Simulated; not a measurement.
# SnSiH3F3 at 8 levels of theory: results, times and hardware

SnSiH3F3 (SMILES [F][Sn]([F])([F])[SiH3]) has 8 atoms, and is taken here as neutral and with spin multiplicity 3, which need not be its ground state. A run at the CCSD(T)/def2-SVP level (101 basis functions) took 6.8 min, on 1 thread of an Arm Neoverse V2.

Neighbour distances: Sn–Si 2.56 Å, Sn–F 1.90 Å, Si–H 1.48 Å. Single points, computed with an electronic-structure code. Settings: def2-SVP (101 functions); unrestricted; core potential. Hardware for each run: 1 thread of an Arm Neoverse V2.

| Method | Energy (hartree) | Correlation energy (hartree) | Wall time | Notes |
| --- | --- | --- | --- | --- |
| PBE | −804.24403 | – | 26 s |  |
| revPBE | −804.56369 | – | 27 s |  |
| r²SCAN | −804.60296 | – | 60 s |  |
| HF | −801.84784 | – | 35 s |  |
| B3LYP | −804.75954 | – | 24 s |  |
| PBE0 | −804.26057 | – | 25 s |  |
| MP2 | −802.61800 | −0.77016 | 32 s | 12 frozen orbitals |
| CCSD(T) | −802.66718 | −0.81934 | 6.8 min | 12 frozen orbitals |

No ratio to PBE is drawn for the higher levels, because of different settings or searches for a lower state. MP2 gives 94 % of the correlation energy of CCSD(T).

The CCSD(T) run was launched with `dft run in.yaml --threads 1 --pin off --max-ram 2610MiB --events-out events.jsonl --progress --plain --runs-dir runs`.

Each time is the wall time of a single run on a host shared with other jobs, which makes it rough. The program was a development build of December 2026, and later builds may differ in speed. Unless noted, its times include a search for a lower state from other starts. Results belong to these settings; their convergence is not shown here.
